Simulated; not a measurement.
How long does CCSD(T) take for CH8OSn?

CH8OSn has 11 atoms, and is taken here as neutral and with spin multiplicity 1. A run at the CCSD(T)/def2-TZVPP level (224 basis functions) finished in 85 s, on 4 threads of an Arm Neoverse V2. Every run below took under five minutes.

Neighbour distances include: Sn–O 2.17 Å, C–O 1.41 Å, Sn–H 1.70 to 2.11 Å, O–H 1.19 Å. The geometry comes from a search for a transition state. Single points, run with an electronic-structure code. Settings: core potential. Each one ran with 4 threads of an Arm Neoverse V2.

Method     Basis                       Energy (hartree)  Correlation energy (hartree)  HOMO–LUMO gap (eV)  Wall time  Notes
BLYP-D4    def2-TZVPP (224 functions)  −332.29690        –                             –                   1.4 s
PBE-D4     def2-TZVPP (224 functions)  −332.24100        –                             –                   1.3 s
B97M-V     def2-TZVPP (224 functions)  −332.37061        –                             –                   6.5 s
r²SCAN-D4  def2-TZVPP (224 functions)  −332.40189        –                             –                   2.7 s
B3LYP-D4   def2-TZVPP (224 functions)  −332.48051        –                             –                   1.6 s
PBE0-D4    def2-TZVPP (224 functions)  −332.25727        –                             6.53                1.8 s
ωB97M-V    def2-TZVPP (224 functions)  −332.26167        –                             –                   5.5 s
PBE-QIDH   def2-TZVPP (224 functions)  −332.03877        –                             –                   3.5 s      6 frozen orbitals
MP2        def2-QZVPP (436 functions)  −331.71583        −1.04922                      –                   12 s       6 frozen orbitals
RPA@PBE    def2-TZVPP (224 functions)  −331.88864        −1.28523                      –                   3.9 s      6 frozen orbitals
CCSD(T)    def2-TZVPP (224 functions)  −331.51917        −0.86112                      –                   85 s       6 frozen orbitals

At the same numerical settings on the same kind of machine, PBE-QIDH/def2-TZVPP took about 2.7 times as long as PBE-D4/def2-TZVPP, RPA@PBE/def2-TZVPP about 3.0 times and CCSD(T)/def2-TZVPP about 65 times. No ratio to PBE-D4/def2-TZVPP is drawn for MP2/def2-QZVPP, since the runs differ in settings.

The CCSD(T)/def2-TZVPP run was launched with:
    dft run in.yaml --threads 4 --pin off --events-out ev --progress --plain --max-ram 9574MiB

Each time is the wall time of a single run on a shared host, where other jobs can slow it. The program was a development build of December 2026, and later builds may differ in speed. Unless noted, its times include a search for a lower state from other starts. Results belong to these settings; their convergence is not shown here.
